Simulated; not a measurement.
The cost of calculations on C4H4F3NO

C4H4F3NO (SMILES NC(=O)C=CC(F)(F)F) has 13 atoms, and is taken here as neutral and with spin multiplicity 1. A run at the CCSD(T)/def2-SVP level (146 basis functions) needed 62 s, on 4 threads of an Arm Neoverse V1.

Neighbour distances include: C–F 1.34 to 1.36 Å, C–O 1.22 Å, C–N 1.36 Å, C–C 1.34 to 1.51 Å. Single points, computed with an electronic-structure code. Hardware for each run: 4 threads of an Arm Neoverse V1.

Method   Basis                       Energy (hartree)  Correlation energy (hartree)  Wall time  Notes
MP2      def2-TZVPP (335 functions)  −583.48418        −1.80457                      11 s       9 frozen orbitals
CCSD(T)  def2-SVP (146 functions)    −582.47067        −1.49265                      62 s       9 frozen orbitals

No ratio is drawn from the two times, since the runs differ in settings.

Another geometry was used too. Neighbour distances include: C–F 1.34 to 1.36 Å, C–O 1.21 Å, C–N 1.35 Å, C–C 1.33 to 1.50 Å. Single point, run with an electronic-structure code. Settings: def2-SVP (146 functions); no search from other starts. r²SCAN-D4 took 2.1 s on 4 threads of an Arm Neoverse V1. Result: energy −583.62383 hartree.

The CCSD(T)/def2-SVP run was launched with:
    dft run input.yaml --threads 4 --pin off --max-ram 7830MiB --events-out events.jsonl --progress --plain --runs-dir runs

Times are wall-clock times, each measured once on a shared host, where other jobs can slow it. The times of the program are those of a development build of December 2026. Unless noted, its times include a search for a lower state from other starts. Results belong to these settings; their convergence is not shown here.
